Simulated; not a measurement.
# What r²SCAN and CCSD(T) cost for CH11GeNOSi2

CH11GeNOSi2 (SMILES CO[SiH2][N]([SiH3])[GeH3]) has 17 atoms, and is taken here as neutral and with spin multiplicity 1. A run at the CCSD(T)/def2-SVP level (165 basis functions) took 2.0 min, on 2 threads of an Arm Neoverse V2. Every run below took under five minutes.

Neighbour distances include: Ge–N 1.86 Å, Si–O 1.66 Å, Si–N 1.74 to 1.75 Å, C–O 1.40 Å. Single points, computed with an electronic-structure code. Each one ran with 2 threads of an Arm Neoverse V2.
- PBE0 (def2-SVPD, 237 functions; also forces): 20 s; energy −2829.49110 hartree, HOMO–LUMO gap 7.39 eV, dipole 0.92 D
- MP2 (def2-TZVPP, 379 functions; 22 frozen orbitals): 29 s; energy −2828.14440 hartree, correlation energy −1.13756 hartree
- CCSD(T) (def2-SVP, 165 functions; 22 frozen orbitals): 2.0 min; energy −2827.35169 hartree, correlation energy −1.02751 hartree

No ratio to PBE0/def2-SVPD is drawn for MP2/def2-TZVPP or CCSD(T)/def2-SVP, since the runs differ in settings.

Another geometry was used too. Neighbour distances include: Ge–N 1.84 Å, Si–O 1.63 Å, Si–N 1.72 to 1.73 Å, C–O 1.39 Å. Single point, computed with an electronic-structure code. Settings: def2-SVP (165 functions); no search from other starts. r²SCAN-D4 took 5.7 s on 2 threads of an Arm Neoverse V2. Result: energy −2830.01836 hartree, HOMO–LUMO gap 5.70 eV.

The CCSD(T)/def2-SVP run was launched with `dft run input.yaml --threads 2 --pin off --max-ram 5220MiB --events-out events.jsonl --progress --plain --runs-dir runs`.

Times are wall-clock times, each measured once on a shared host, where other jobs can slow it. The times of the program are those of a development build of December 2026. Unless noted, its times include a search for a lower state from other starts. Results belong to these settings; their convergence is not shown here.
